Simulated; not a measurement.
# The cost of calculations on Ga32SnSb31

The system is a supercell of composition Ga32SnSb31 with a charge of +1 per cell. A run at the HSE06 level (64 atoms, 1×1×1 shifted k mesh) finished in 1.7 min, on one NVIDIA GB300 GPU and 8 threads of an Arm Neoverse V2.

Cell: 64 atoms, edges of 12.227 Å, angles of 90°, 28.56 Å³ per atom. Single point with forces, populations and analysis of states, computed with an electronic-structure code. Settings: plane waves to 420 eV with PAW; a 1×1×1 shifted k mesh; no spin polarisation; symmetry off. HSE06 took 1.7 min on one NVIDIA GB300 GPU and 8 threads of an Arm Neoverse V2. Result: largest force 0.216 eV/Å.

At one k point in this cell, the results of HSE06 may be off.

Starting cell: 64 atoms, edges of 12.227 Å, angles of 90°, 28.56 Å³ per atom. Its atoms' positions may differ from those above. Relaxation of the atoms, computed with an electronic-structure code. Further output: populations. Settings: plane waves to 420 eV with PAW; a 1×1×1 shifted k mesh; no spin polarisation; symmetry off. PBEsol took 10 s on one NVIDIA GB300 GPU and 8 threads of an Arm Neoverse V2. Result: gap 0.03 eV.

The HSE06 run was launched with `dft run in.yaml --threads 8 --pin off --max-ram 118750MiB --runs-dir r --events-out ev --progress --plain --backend cuda --devices 0,`.

Each time is the wall time of a single run on a host shared with other jobs, which makes it rough. Other jobs may have used the GPU too. The program was a development build of December 2026, and later builds may differ in speed. Gaps lie between the cell's highest filled and lowest empty level on the k mesh. Results belong to these settings; their convergence is not shown here.
